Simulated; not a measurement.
How long does PBE0 take for In2PBr3?

In2PBr3 has 6 atoms, and is taken here with a charge of +1 and with spin multiplicity 2. A run at the PBE0-D4/def2-TZVP level (281 basis functions) finished in 27 s, on 4 threads of an Arm Neoverse V2. Every run below took under a minute.

Neighbour distances: In–In 3.23 Å, In–Br 2.49 to 2.77 Å, In–P 2.44 Å. Single points, computed with an electronic-structure code. Settings: def2-TZVP (281 functions); unrestricted; no search from other starts; core potential. Each one ran with 4 threads of an Arm Neoverse V2.

Method   Energy (hartree)  Wall time  Notes
PBE-D4   −8442.72959       12 s       started from an earlier run
PBE0-D4  −8443.01495       27 s

No ratio is drawn from the two times, since the runs differ in settings.

The PBE0-D4 run was launched with:
    dft run in.yaml --threads 4 --pin off --events-out ev --progress --plain --max-ram 4787MiB

Each time is the wall time of a single run on a host shared with other jobs, which makes it rough. The program was a development build of December 2026, and later builds may differ in speed. The results hold for the settings shown, and need not be converged.
